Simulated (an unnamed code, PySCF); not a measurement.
# The cost of calculations on C7H8O

C7H8O (SMILES O=CC12CC3C(C1)C32) has 16 atoms, and is taken here as neutral and with spin multiplicity 1. An NMR calculation at the PBE0/pcSseg-1 level (176 basis functions) finished in 36 s in PySCF, on 1 thread of an Intel Xeon Platinum 8488C (Sapphire Rapids).

Neighbour distances: C–O 1.20 Å, C–C 1.48 to 1.56 Å, C–H 1.07 to 1.11 Å. NMR calculations, computed with PySCF 2.14.0 (with in-house routines). Settings: density fitting.
- BP86 (3-21G, 88 functions): 12 s on 1 thread of an Arm Neoverse V1; mean C shielding 151.1 ppm, mean H shielding 29.49 ppm, HOMO–LUMO gap 3.86 eV
- PBE0 (pcSseg-1, 176 functions; also field gradients and fields on a grid): 36 s on 1 thread of an Intel Xeon Platinum 8488C (Sapphire Rapids); mean C shielding 128.0 ppm, mean H shielding 28.45 ppm, HOMO–LUMO gap 6.61 eV

No cost ratio is given, since the runs differ in hardware and settings.

Another geometry was used too. Neighbour distances: C–O 1.20 Å, C–C 1.48 to 1.55 Å, C–H 1.07 to 1.11 Å. Single point, computed with the unnamed code. Settings: def2-SVP (152 functions); no search from other starts. r²SCAN-D4 result: energy −346.21617 hartree.

The r²SCAN-D4/def2-SVP run was launched with `dft run input.yaml --threads 4 --pin off --max-ram 8700MiB --events-out events.jsonl --progress --plain --runs-dir runs`.

Times are wall-clock times, each measured once on a shared host, where other jobs can slow it. The results hold for the settings shown, and need not be converged.
